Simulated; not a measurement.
# CH5AlSb: results and run times by method

CH5AlSb (SMILES [CH3][AlH][SbH]) has 8 atoms, and is taken here as neutral and with spin multiplicity 2. A run at the CCSD(T)/def2-SVP level (83 basis functions) needed 8.4 s, on 2 threads of an Arm Neoverse V2.

Neighbour distances include: Al–Sb 2.65 Å, Al–C 1.96 Å, Sb–H 1.72 Å, Al–H 1.60 Å. Single points, run with an electronic-structure code. Settings: unrestricted; core potential. Each one ran with 2 threads of an Arm Neoverse V2.
- PBE0 (def2-TZVPD, 181 functions; also forces): 7.2 s; energy −523.64743 hartree, dipole 0.69 D
- MP2 (def2-TZVPP, 193 functions; 10 frozen orbitals): 4.5 s; energy −522.57397 hartree, correlation energy −0.58795 hartree
- CCSD(T) (def2-SVP, 83 functions; 10 frozen orbitals): 8.4 s; energy −522.21480 hartree, correlation energy −0.36537 hartree

No ratio to PBE0/def2-TZVPD is drawn for MP2/def2-TZVPP or CCSD(T)/def2-SVP, since the runs differ in settings.

The CCSD(T)/def2-SVP run was launched with `dft run input.yaml --threads 2 --pin off --max-ram 4350MiB --events-out events.jsonl --progress --plain --runs-dir runs`.

Each time is the wall time of a single run on a host shared with other jobs, which makes it rough. The program was a development build of December 2026, and later builds may differ in speed. Unless noted, its times include a search for a lower state from other starts. The results hold for the settings shown, and need not be converged.
